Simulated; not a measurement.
C4H10OS2 at 2 levels of theory: results, times and hardware

C4H10OS2 (SMILES CSCCS(C)=O) has 17 atoms, and is taken here as neutral and with spin multiplicity 1. A run at the r²SCAN-D4/def2-SVP level (156 basis functions) needed 1.3 s, on 4 threads of an Intel Xeon Platinum 8488C (Sapphire Rapids).

Neighbour distances: S–O 1.46 Å, C–S 1.82 to 1.87 Å, C–C 1.51 Å, C–H 1.08 to 1.09 Å. Single points, computed with an electronic-structure code. Hardware for each run: 4 threads of an Intel Xeon Platinum 8488C (Sapphire Rapids).

Method     Basis                     Energy (hartree)  Wall time  Notes
r²SCAN-D4  def2-SVP (156 functions)  −1029.38334       1.3 s      no search from other starts
HF         STO-3G (53 functions)     −1015.47665       0.22 s

No cost ratio is given, since the runs differ in settings.

The r²SCAN-D4/def2-SVP run was launched with:
    dft run input.yaml --threads 4 --pin off --max-ram 7830MiB --events-out events.jsonl --progress --plain --runs-dir runs

Times are wall-clock times, each measured once on a host shared with other jobs, which makes it rough. The program was a development build of December 2026, and later builds may differ in speed. Unless noted, its times include a search for a lower state from other starts. Results belong to these settings; their convergence is not shown here.
